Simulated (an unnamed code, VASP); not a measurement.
# Rb2FeCuC6N6 at 2 levels of theory: results, times and hardware

The system is a crystal of composition Rb2FeCuC6N6. A run at the r²SCAN level (16 atoms, 6×6×6 k mesh) took 11 min in VASP, with 4 MPI ranks on an Intel Xeon Platinum 8488C (Sapphire Rapids).

Starting cell: 16 atoms, space group Fm-3m, edges of 7.057 Å, angles of 60°, 15.53 Å³ per atom. Relaxation of the atoms, computed with the unnamed code. Further output: populations, fields on a grid and field gradients. Settings: plane waves to 420 eV with PAW; a 6×6×6 k mesh; spin-polarised; PBE. Result: no gap, net moment 1.00 μB.

Cell: 16 atoms, space group Fm-3m, edges of 7.057 Å, angles of 60°, 15.53 Å³ per atom. Single point with forces, stress, populations and field gradients, computed with VASP 6.6.1. Settings: plane waves to 580 eV with PAW (C, Cu, Fe, N, Rb_sv); a 6×6×6 k mesh; spin-polarised. r²SCAN took 11 min with 4 MPI ranks on an Intel Xeon Platinum 8488C (Sapphire Rapids). Result: no gap, pressure 6.0 GPa, largest force 0.419 eV/Å, net moment 1.00 μB.

The time of r²SCAN includes a first step with PBE, which took 4.8 min.

Each step of the r²SCAN run was launched with `mpirun -np 4 vasp_std > vasp.out`.

Times are wall-clock times, each measured once on a host shared with other jobs, which makes it rough. Results belong to these settings; their convergence is not shown here.
